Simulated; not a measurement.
# CH2BFI: results and run times by method

CH2BFI has 6 atoms, and is taken here with a charge of +1 and with spin multiplicity 1. A run at the CCSD(T)/def2-TZVPP level (171 basis functions) needed 40 s, on 2 threads of an Intel Xeon Platinum 8488C (Sapphire Rapids). Every run below took under a minute.

Neighbour distances include: C–I 2.24 Å, B–I 2.24 Å, B–F 1.26 Å, B–C 1.50 Å. Single points, computed with an electronic-structure code. Settings: def2-TZVPP (171 functions); core potential. Hardware for each run: 2 threads of an Intel Xeon Platinum 8488C (Sapphire Rapids).

| Method | Energy (hartree) | Correlation energy (hartree) | HOMO–LUMO gap (eV) | Wall time | Notes |
| --- | --- | --- | --- | --- | --- |
| PBE-D4 | −461.32195 | – | – | 1.3 s |  |
| r²SCAN-D4 | −461.55043 | – | – | 2.1 s |  |
| B3LYP-D4 | −461.61838 | – | – | 1.8 s |  |
| PBE0-D4 | −461.35127 | – | 6.11 | 1.9 s |  |
| ωB97M-V | −461.44088 | – | – | 4.8 s |  |
| CCSD(T) | −460.63925 | −1.00463 | – | 40 s | 7 frozen orbitals |

With matching settings and hardware, r²SCAN-D4 took about 1.7 times as long as PBE-D4, ωB97M-V about 3.7 times and CCSD(T) about 30 times.

The CCSD(T) run was launched with `dft run in.yaml --threads 2 --pin off --events-out ev --progress --plain --max-ram 4352MiB`.

Each time is the wall time of a single run on a shared host, where other jobs can slow it. The program was a development build of December 2026, and later builds may differ in speed. Unless noted, its times include a search for a lower state from other starts. Results belong to these settings; their convergence is not shown here.
